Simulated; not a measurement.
# C6H7BO: results and run times by method

C6H7BO (SMILES Bc1ccccc1O) has 15 atoms, and is taken here as neutral and with spin multiplicity 1. A run at the CCSD(T)/def2-SVP level (147 basis functions) needed 2.9 min, on 2 threads of an AMD EPYC (Zen 3).

Neighbour distances include: C–O 1.35 Å, C–C 1.39 to 1.42 Å, B–C 1.54 Å, O–H 0.97 Å. Single points, run with an electronic-structure code. Each run used 2 threads of an AMD EPYC (Zen 3).
- MP2 (def2-TZVPP, 346 functions; 8 frozen orbitals): 68 s; energy −332.21709 hartree, correlation energy −1.27586 hartree
- CCSD(T) (def2-SVP, 147 functions; 8 frozen orbitals): 2.9 min; energy −331.70872 hartree, correlation energy −1.13592 hartree

No ratio is drawn from the two times, since the runs differ in settings.

Another geometry was used too. Neighbour distances include: C–O 1.35 Å, C–C 1.38 to 1.41 Å, B–C 1.54 Å, O–H 0.97 Å. Single point, run with an electronic-structure code. Settings: def2-SVP (147 functions); no search from other starts. r²SCAN-D4 took 11 s on 2 threads of an AMD EPYC (Zen 3). Result: energy −332.46954 hartree, HOMO–LUMO gap 3.48 eV.

The CCSD(T)/def2-SVP run was launched with `dft run input.yaml --threads 2 --pin off --max-ram 5220MiB --events-out events.jsonl --progress --plain --runs-dir runs`.

Times are wall-clock times, each measured once on a shared host, where other jobs can slow it. The program was a development build of December 2026, and later builds may differ in speed. Unless noted, its times include a search for a lower state from other starts. The results hold for the settings shown, and need not be converged.
